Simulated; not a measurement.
# What PBE and PBE0 cost for C9H21AlO

C9H21AlO has 32 atoms, and is taken here as neutral and with spin multiplicity 3, which need not be its ground state. A run at the PBE0-D4/def2-TZVP level (473 basis functions) took 90 s, on 4 threads of an Arm Neoverse V2. Every run below took under five minutes.

Neighbour distances include: Al–O 1.99 Å, Al–C 2.00 to 2.01 Å, C–O 1.24 Å, C–C 1.50 to 1.54 Å. Single points, computed with an electronic-structure code. Settings: def2-TZVP (473 functions); unrestricted; no search from other starts. Each run used 4 threads of an Arm Neoverse V2.
- PBE-D4 (started from an earlier run): 26 s; energy −672.62835 hartree
- r²SCAN-D4 (started from an earlier run): 53 s; energy −673.04728 hartree
- PBE0-D4: 90 s; energy −672.69692 hartree

No ratio to PBE-D4 is drawn for r²SCAN-D4 or PBE0-D4, because of different settings or a start from an earlier run.

The PBE0-D4 run was launched with `dft run in.yaml --threads 4 --pin off --events-out ev --progress --plain --max-ram 6963MiB`.

Each time is the wall time of a single run on a shared host, where other jobs can slow it. The program was a development build of December 2026, and later builds may differ in speed. The results hold for the settings shown, and need not be converged.
